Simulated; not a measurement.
CH8BNSi at 2 levels of theory: results, times and hardware

CH8BNSi has 12 atoms, and is taken here with a charge of +1 and with spin multiplicity 2. A run at the ωB97X-V/aug-cc-pVDZ level (168 basis functions) finished in 26 s, on 2 threads of an Arm Neoverse V1. Every run below took under a minute.

Neighbour distances include: Si–C 1.89 Å, B–Si 2.01 Å, C–N 1.46 Å, Si–H 1.49 to 1.50 Å. Single point, run with an electronic-structure code. Settings: aug-cc-pVDZ (168 functions); unrestricted; density fitting. ωB97X-V took 26 s on 2 threads of an Arm Neoverse V1. Result: energy −411.54744 hartree.

Another geometry was used too. Neighbour distances include: Si–C 1.88 Å, B–Si 2.09 Å, C–N 1.46 Å, Si–H 1.43 to 1.46 Å. The geometry need not be a minimum. Single point, computed with an electronic-structure code. Settings: def2-SVP (100 functions); restricted open-shell. ωB97X took 11 s on 2 threads of an Arm Neoverse V1. Result: energy −411.39495 hartree.

The ωB97X-V/aug-cc-pVDZ run was launched with:
    dft run in.yaml --threads 2 --pin off --events-out ev --progress --plain --max-ram 4352MiB

Times are wall-clock times, each measured once on a host shared with other jobs, which makes it rough. The times of the program are those of a development build of December 2026. Unless noted, its times include a search for a lower state from other starts. The results hold for the settings shown, and need not be converged.
